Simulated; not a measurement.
# C6H7NO: results and run times by method

C6H7NO (SMILES OC=NC1=CC=CC1) has 15 atoms, and is taken here as neutral and with spin multiplicity 1. A run at the CCSD(T)/def2-SVP level (147 basis functions) needed 75 s, on 2 threads of an Arm Neoverse V2. Every run below took under five minutes.

Neighbour distances include: C–O 1.34 Å, C–N 1.27 to 1.38 Å, C–C 1.35 to 1.52 Å, O–H 0.97 Å. Single points, computed with an electronic-structure code. Each run used 2 threads of an Arm Neoverse V2.
- MP2 (def2-TZVPP, 346 functions; 8 frozen orbitals): 21 s; energy −362.07620 hartree, correlation energy −1.38998 hartree
- CCSD(T) (def2-SVP, 147 functions; 8 frozen orbitals): 75 s; energy −361.50802 hartree, correlation energy −1.23072 hartree

No ratio is drawn from the two times, since the runs differ in settings.

Another geometry was used too. Neighbour distances include: C–O 1.34 Å, C–N 1.26 to 1.37 Å, C–C 1.34 to 1.50 Å, O–H 0.97 Å. Single point, computed with an electronic-structure code. Settings: def2-SVP (147 functions); no search from other starts. r²SCAN-D4 took 3.3 s on 2 threads of an Arm Neoverse V2. Result: energy −362.31022 hartree, HOMO–LUMO gap 3.37 eV.

The CCSD(T)/def2-SVP run was launched with `dft run input.yaml --threads 2 --pin off --max-ram 5220MiB --events-out events.jsonl --progress --plain --runs-dir runs`.

Each time is the wall time of a single run on a host shared with other jobs, which makes it rough. The times of the program are those of a development build of December 2026. Unless noted, its times include a search for a lower state from other starts. Results belong to these settings; their convergence is not shown here.
